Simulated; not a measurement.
# Timings for HfPd2Zn: PBE and r²SCAN

The system is a crystal of composition HfPd2Zn. A relaxation of cell and atoms at the r²SCAN level (4 atoms, 12×12×12 k mesh) finished in 2.8 min, on 1 thread of an Arm Neoverse V1. Every run below took under five minutes.

Starting cell: 4 atoms, space group Fm-3m, edges of 4.535 Å, angles of 60°, 16.48 Å³ per atom. Relaxations of cell and atoms, computed with an electronic-structure code. Settings: a 12×12×12 k mesh; no spin polarisation. Hardware for each run: 1 thread of an Arm Neoverse V1.
- PBE (plane waves to 420 eV with PAW): 54 s; relaxed volume 16.46 Å³/atom, no gap
- r²SCAN (plane waves to 500 eV with PAW): 2.8 min; relaxed volume 16.01 Å³/atom, no gap

No ratio is drawn from the two times, since the runs differ in settings.

The r²SCAN run was launched with `dft run input.yaml --threads 1 --pin off --max-ram 2560MiB --backend cpu --events-out ev --progress --plain --runs-dir out`.

Times are wall-clock times, each measured once on a shared host, where other jobs can slow it. The program was a development build of December 2026, and later builds may differ in speed. The results hold for the settings shown, and need not be converged.
